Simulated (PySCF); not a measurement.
# C7H11F: results and run times by method

C7H11F (SMILES FC1CC2CCC2C1) has 19 atoms, and is taken here as neutral and with spin multiplicity 1. An NMR calculation at the PBE0/pcSseg-1 level (191 basis functions) took 30 s in PySCF, on 1 thread of an Arm Neoverse V2. Every run below took under a minute.

Neighbour distances: C–F 1.38 Å, C–C 1.53 to 1.55 Å, C–H 1.09 to 1.10 Å. NMR calculations with field gradients, computed with PySCF 2.14.0 (with in-house routines). Settings: pcSseg-1 (191 functions); density fitting. Hardware for each run: 1 thread of an Arm Neoverse V2.

| Method | Mean C shielding (ppm) | Mean H shielding (ppm) | HOMO–LUMO gap (eV) | Wall time | Notes |
| --- | --- | --- | --- | --- | --- |
| KT3 | 136.1 | 29.23 | 7.39 | 42 s | also fields on a grid |
| PBE0 | 139.6 | 29.26 | 9.60 | 30 s | also fields on a grid |
| WP04 | 125.5 | 29.64 | 9.23 | 26 s |  |

No ratio to KT3 is drawn for PBE0 or WP04, since the runs differ in settings.

Each time is the wall time of a single run on a host shared with other jobs, which makes it rough. Results belong to these settings; their convergence is not shown here.
